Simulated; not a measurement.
# How long does CCSD(T) take for CH8B2Si?

CH8B2Si (SMILES BBC[SiH3]) has 12 atoms, and is taken here as neutral and with spin multiplicity 1. A run at the CCSD(T)/def2-TZVPP level (247 basis functions) finished in 9.7 min, on 2 threads of an Arm Neoverse V1. Every run below took under ten minutes.

Neighbour distances include: Si–C 1.89 Å, B–C 1.55 Å, B–B 1.64 Å, Si–H 1.49 Å. Single points, computed with an electronic-structure code. Each run used 2 threads of an Arm Neoverse V1.

| Method | Basis | Energy (hartree) | Correlation energy (hartree) | HOMO–LUMO gap (eV) | Dipole (D) | Wall time | Notes |
| --- | --- | --- | --- | --- | --- | --- | --- |
| LDA | def2-TZVPP (247 functions) | −379.92028 | – | 3.89 | – | 2.1 s |  |
| BLYP-D4 | def2-TZVPP (247 functions) | −382.04736 | – | 4.22 | – | 3.4 s |  |
| B97M-V | def2-TZVPP (247 functions) | −382.05059 | – | 4.77 | – | 16 s |  |
| r²SCAN-D4 | def2-TZVPP (247 functions) | −382.00603 | – | 4.80 | 0.94 | 8.0 s | also forces |
| BHLYP-D4 | def2-TZVPP (247 functions) | −382.05986 | – | 8.77 | – | 4.6 s |  |
| HSE06-D4 | def2-TZVPP (247 functions) | −381.83598 | – | 5.67 | – | 4.8 s |  |
| PBE0-D4 | def2-TZVPP (247 functions) | −381.85035 | – | 6.46 | – | 4.3 s |  |
| PBE-QIDH | def2-TZVPP (247 functions) | −381.74446 | – | – | – | 8.5 s | 8 frozen orbitals |
| MP2 | def2-QZVPP (481 functions) | −381.37743 | −0.53656 | – | – | 35 s | 8 frozen orbitals |
| RPA@PBE | def2-TZVPP (247 functions) | −381.74080 | −0.95990 | – | – | 9.0 s | 8 frozen orbitals |
| CCSD(T) | def2-TZVPP (247 functions) | −381.41386 | −0.58653 | – | – | 9.7 min | 8 frozen orbitals |

With matching settings and hardware, PBE-QIDH/def2-TZVPP took about 4.1 times as long as LDA/def2-TZVPP, RPA@PBE/def2-TZVPP about 4.4 times and CCSD(T)/def2-TZVPP about 280 times. No ratio to LDA/def2-TZVPP is drawn for r²SCAN-D4/def2-TZVPP or MP2/def2-QZVPP, since the runs differ in settings.

The CCSD(T)/def2-TZVPP run was launched with `dft run in.yaml --threads 2 --pin off --events-out ev --progress --plain --max-ram 4352MiB`.

Each time is the wall time of a single run on a shared host, where other jobs can slow it. The times of the program are those of a development build of December 2026. Unless noted, its times include a search for a lower state from other starts. Results belong to these settings; their convergence is not shown here.
